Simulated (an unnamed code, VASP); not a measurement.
# What r²SCAN cost for Ti2AgSb3

The system is a crystal of composition Ti2AgSb3. A relaxation of cell and atoms at the r²SCAN+rVV10 level (6 atoms, 6×6×6 k mesh) took 2.7 min in the unnamed code, on 2 threads of an Arm Neoverse V2.

Starting cell: 6 atoms, space group R-3m, edges of 5.456 Å, angles of 69°, 22.77 Å³ per atom. Relaxation of cell and atoms, run with the unnamed code. Further output: fields on a grid. Settings: plane waves to 500 eV with PAW; a 6×6×6 k mesh; no spin polarisation. r²SCAN+rVV10 took 2.7 min on 2 threads of an Arm Neoverse V2. Result: relaxed volume 22.83 Å³/atom, no gap.

The cell is the same as at the start above. Single point with forces and stress, run with VASP 6.6.1. Settings: plane waves to 500 eV with PAW (Ag, Sb, Ti_sv); a 4×4×4 k mesh; no spin polarisation; PBEsol. Result: no gap, pressure 0.1 GPa, largest force 0.012 eV/Å.

The r²SCAN+rVV10 run was launched with `dft run input.yaml --threads 2 --pin off --max-ram 2211MiB --backend cpu --events-out ev --progress --plain --runs-dir out`.

Each time is the wall time of a single run on a shared host, where other jobs can slow it. The times of the unnamed code are those of a development build of December 2026. Results belong to these settings; their convergence is not shown here.
